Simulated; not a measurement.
# What PBE and HSE06 cost for TiMo17S36

The system is a supercell of composition TiMo17S36. A run at the HSE06 level (54 atoms, 1×1×1 shifted k mesh) took 28 s, on one NVIDIA H100 GPU and 2 threads of an AMD EPYC 7R13 (Zen 3), building on an earlier run. Every run below took under a minute.

Cell: 54 atoms, edges of 9.367, 9.367 and 12.083 Å, angles of 90°, 90° and 120°, 17.00 Å³ per atom. Single points with forces, run with an electronic-structure code. Settings: a 1×1×1 shifted k mesh; no spin polarisation. Hardware for each run: one NVIDIA H100 GPU and 2 threads of an AMD EPYC 7R13 (Zen 3).
- LDA (plane waves to 420 eV with PAW (an earlier set)): 6.1 s; gap 0.23 eV, largest force 0.412 eV/Å
- PBE (plane waves to 550 eV with PAW (an earlier set)): 9.8 s; gap 0.24 eV, largest force 0.020 eV/Å
- r²SCAN (plane waves to 500 eV with PAW (an earlier set)): 5.9 s; gap 0.29 eV, largest force 0.218 eV/Å
- HSE06 (plane waves to 420 eV with PAW (an earlier set); started from an earlier run; also populations and analysis of states): 28 s; largest force 0.578 eV/Å

No ratio to PBE is drawn for r²SCAN or HSE06, since the runs differ in settings. At one k point in this cell, the results of HSE06 may be off.

Each time is the wall time of a single run on a host shared with other jobs, which makes it rough. Other jobs may have used the GPU too. The program was a development build of December 2026, and later builds may differ in speed. Gaps lie between the cell's highest filled and lowest empty level on the k mesh. The 1×1×1 mesh is coarse, and a denser one would cost more. Results belong to these settings; their convergence is not shown here.
